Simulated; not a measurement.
How long does r²SCAN take for C4H9N3Si?

C4H9N3Si (SMILES N#CC=CCN[SiH2]N) has 17 atoms, and is taken here as neutral and with spin multiplicity 1. A run at the r²SCAN-D4/def2-SVP level (161 basis functions) needed 2.4 s, on 4 threads of an Arm Neoverse V1. Every run below took under ten seconds.

Neighbour distances include: Si–N 1.72 Å, C–N 1.15 to 1.44 Å, C–C 1.33 to 1.50 Å, Si–H 1.47 Å. Single points, run with an electronic-structure code. Each one ran with 4 threads of an Arm Neoverse V1.

Method     Basis                     Energy (hartree)  Wall time  Notes
r²SCAN-D4  def2-SVP (161 functions)  −611.04731        2.4 s      no search from other starts
HF         STO-3G (53 functions)     −601.65324        0.22 s

No cost ratio is given, since the runs differ in settings.

The r²SCAN-D4/def2-SVP run was launched with:
    dft run input.yaml --threads 4 --pin off --max-ram 7830MiB --events-out events.jsonl --progress --plain --runs-dir runs

Each time is the wall time of a single run on a host shared with other jobs, which makes it rough. The program was a development build of December 2026, and later builds may differ in speed. Unless noted, its times include a search for a lower state from other starts. Results belong to these settings; their convergence is not shown here.
